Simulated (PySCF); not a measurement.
# How long does B3LYP take for PmH5O4?

PmH5O4 has 10 atoms, and is taken here as neutral and with spin multiplicity 1. A run at the B3LYP level (114 basis functions) needed 7.7 s in PySCF, on 2 threads of an Arm Neoverse V1, building on an earlier run. Every run below took under a minute.

Neighbour distances: Pm–O 2.11 to 2.52 Å, Pm–H 2.49 Å, O–H 0.96 to 1.01 Å. Single points with forces, run with PySCF 2.14.0. Settings: Pm lcecp-1-SVP with ECP50, O def2-SVP, H def2-SVP (114 functions); density fitting; 4 f electrons in the core, outside the multiplicity; started from an earlier run. Each run used 2 threads of an Arm Neoverse V1.

| Method | Energy (hartree) | HOMO–LUMO gap (eV) | Dipole (D) | Wall time |
| --- | --- | --- | --- | --- |
| BLYP | −337.90697 | 4.32 | 1.65 | 8.0 s |
| PBE | −337.68596 | 4.46 | 1.63 | 8.4 s |
| B3LYP | −338.00644 | 6.21 | 1.66 | 7.7 s |
| TPSSh | −337.97740 | 5.69 | 1.64 | 12 s |

No ratio to PBE is drawn for B3LYP or TPSSh, because of a start from an earlier run.

The B3LYP run was launched with `OMP_NUM_THREADS=2 python run.py`.

Each time is the wall time of a single run on a host shared with other jobs, which makes it rough. Results belong to these settings; their convergence is not shown here.
